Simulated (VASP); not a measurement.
# RuBiO2I: results and run times by method

The system is a crystal of composition RuBiO2I. A run at the r²SCAN level (10 atoms, 7×7×6 k mesh) needed 48 min in VASP, with 1 MPI rank on an Intel Xeon (Emerald Rapids).

Cell: 10 atoms, space group Cmcm, edges of 5.693, 7.186 and 5.478 Å, angles of 90°, 90° and 66.7°, 20.58 Å³ per atom. Single points with forces and stress, run with VASP 6.6.1. Settings: no spin polarisation.
- RPBE (plane waves to 600 eV with PAW (Bi_d, I, O, Ru_pv); 4×4×4 mesh): 3.7 min with 1 MPI rank on an Intel Xeon 6975P-C (Granite Rapids); no gap, pressure 1.3 GPa, largest force 3.386 eV/Å
- r²SCAN (plane waves to 660 eV with PAW (Bi_d, I, O, Ru_pv); 7×7×6 mesh): 48 min with 1 MPI rank on an Intel Xeon (Emerald Rapids); no gap, pressure −3.3 GPa, largest force 2.959 eV/Å

No cost ratio is given, since the runs differ in hardware and settings. The forces show that the atoms are well away from equilibrium. The time of r²SCAN includes a first step with PBE, which took 18 min.

Each step of the r²SCAN run was launched with `mpirun -np 1 vasp_std > vasp.out`.

Times are wall-clock times, each measured once on a shared host, where other jobs can slow it. Results belong to these settings; their convergence is not shown here.
